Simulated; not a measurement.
# The cost of calculations on C4H13NSi

C4H13NSi (SMILES CC(C)C[SiH2]N) has 19 atoms, and is taken here as neutral and with spin multiplicity 1. A run at the CCSD(T)/def2-SVP level (153 basis functions) took 8.7 s, on 4 threads of an AMD EPYC 9R45 (Zen 5).

Neighbour distances include: Si–N 1.75 Å, Si–C 1.89 Å, C–C 1.54 to 1.55 Å, Si–H 1.49 to 1.50 Å. Single points, computed with an electronic-structure code. Hardware for each run: 4 threads of an AMD EPYC 9R45 (Zen 5).

| Method | Basis | Energy (hartree) | Correlation energy (hartree) | Wall time | Notes |
| --- | --- | --- | --- | --- | --- |
| MP2 | def2-TZVPP (379 functions) | −503.60672 | −1.05503 | 3.6 s | 10 frozen orbitals |
| CCSD(T) | def2-SVP (153 functions) | −503.17778 | −0.96792 | 8.7 s | 10 frozen orbitals |

No ratio is drawn from the two times, since the runs differ in settings.

Another geometry was used too. Neighbour distances include: Si–N 1.73 Å, Si–C 1.90 Å, C–C 1.53 Å, Si–H 1.46 to 1.48 Å. Single point, computed with an electronic-structure code. Settings: def2-SVP (153 functions); no search from other starts. r²SCAN-D4 took 0.72 s on 4 threads of an AMD EPYC 9R45 (Zen 5). Result: energy −504.11533 hartree.

The CCSD(T)/def2-SVP run was launched with `dft run input.yaml --threads 4 --pin off --max-ram 7830MiB --events-out events.jsonl --progress --plain --runs-dir runs`.

Times are wall-clock times, each measured once on a shared host, where other jobs can slow it. The program was a development build of December 2026, and later builds may differ in speed. Unless noted, its times include a search for a lower state from other starts. Results belong to these settings; their convergence is not shown here.
